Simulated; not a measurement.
# Timings for Ga36BN34: PBE, HSE06 and more

The system is a supercell of composition Ga36BN34 with a charge of −1 per cell. A run at the HSE06 level (71 atoms, 1×1×1 shifted k mesh) finished in 16 s, on one NVIDIA H100 GPU and 4 threads of an AMD EPYC 7R13 (Zen 3), building on an earlier run.

Cell: 71 atoms, edges of 9.656, 9.656 and 10.487 Å, angles of 90°, 90° and 120°, 11.93 Å³ per atom. Single points with forces, computed with an electronic-structure code. Settings: no spin polarisation. Hardware for each run: one NVIDIA H100 GPU and 4 threads of an AMD EPYC 7R13 (Zen 3).
- PBE (plane waves to 420 eV with PAW (an earlier set); 2×2×2 shifted mesh; started from an earlier run; also populations and analysis of states): 6.5 s; gap 1.37 eV, largest force 0.095 eV/Å
- r²SCAN (plane waves to 500 eV with PAW (an earlier set); 2×2×2 shifted mesh): 3.3 s; gap 1.62 eV, largest force 0.303 eV/Å
- HSE06 (plane waves to 420 eV with PAW (an earlier set); 1×1×1 shifted mesh; started from an earlier run; also populations and analysis of states): 16 s; gap 2.56 eV, largest force 0.372 eV/Å

No ratio to PBE is drawn for r²SCAN or HSE06, since the runs differ in settings.

Times are wall-clock times, each measured once on a host shared with other jobs, which makes it rough. Other jobs may have used the GPU too. The program was a development build of December 2026, and later builds may differ in speed. Gaps lie between the cell's highest filled and lowest empty level on the k mesh. The 1×1×1 mesh is coarse, and a denser one would cost more. The results hold for the settings shown, and need not be converged.
